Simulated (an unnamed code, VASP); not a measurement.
How long does r²SCAN take for MgLa?

The system is a periodic cell of composition MgLa. A run at the r²SCAN level (32 atoms, 2×2×2 k mesh) needed 14 s in the unnamed code, on 8 threads of an Arm Neoverse V2.

Cell: 32 atoms, space group Pm-3m, edges of 11.055 Å, angles of 60°, 29.85 Å³ per atom. Single point, run with VASP 6.6.1. Settings: plane waves to 600 eV with PAW (La, Mg); a 3×3×3 k mesh; no spin polarisation; PBEsol. Result: no gap, pressure 0.0 GPa.

Another cell: 32 atoms, space group Pm-3m, edges of 11.257 Å, angles of 60°, 31.52 Å³ per atom. Single point with forces and stress, run with the unnamed code. Settings: plane waves to 500 eV with PAW; a 2×2×2 k mesh; no spin polarisation. r²SCAN took 14 s on 8 threads of an Arm Neoverse V2. Result: no gap, pressure 0.0 GPa.

The r²SCAN run was launched with:
    dft run input.yaml --threads 8 --pin off --max-ram 14336MiB --backend cpu --events-out ev --progress --plain --runs-dir out

Times are wall-clock times, each measured once on a host shared with other jobs, which makes it rough. The times of the unnamed code are those of a development build of December 2026. The results hold for the settings shown, and need not be converged.
